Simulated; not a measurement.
# What PBE and r²SCAN cost for Nb2O3

The system is a crystal of composition Nb2O3. A run at the r²SCAN level (10 atoms, 12×12×4 k mesh) took 38 s, on 1 thread of an Intel Xeon Platinum 8375C (Ice Lake). Every run below took under five minutes.

Starting cell: 10 atoms, space group P6_3/mmc, edges of 3.396, 3.396 and 12.468 Å, angles of 90°, 90° and 120°, 12.45 Å³ per atom. Relaxation of cell and atoms, computed with an electronic-structure code. Further output: fields on a grid. Settings: plane waves to 420 eV with PAW; a 12×12×4 k mesh; no spin polarisation. PBE took 3.6 min on 1 thread of an Intel Xeon Platinum 8375C (Ice Lake). Result: relaxed volume 12.73 Å³/atom, no gap.

Another cell: 10 atoms, space group P6_3/mmc, edges of 3.395, 3.395 and 12.752 Å, angles of 90°, 90° and 120°, 12.73 Å³ per atom. Single point with forces and stress, run with an electronic-structure code. Settings: plane waves to 500 eV with PAW; a 12×12×4 k mesh; no spin polarisation. r²SCAN took 38 s on 1 thread of an Intel Xeon Platinum 8375C (Ice Lake). Result: no gap, pressure −3.4 GPa, largest force 0.138 eV/Å.

The r²SCAN run was launched with `dft run input.yaml --threads 1 --pin off --max-ram 2560MiB --backend cpu --events-out ev --progress --plain --runs-dir out`.

Times are wall-clock times, each measured once on a shared host, where other jobs can slow it. The program was a development build of December 2026, and later builds may differ in speed. Results belong to these settings; their convergence is not shown here.
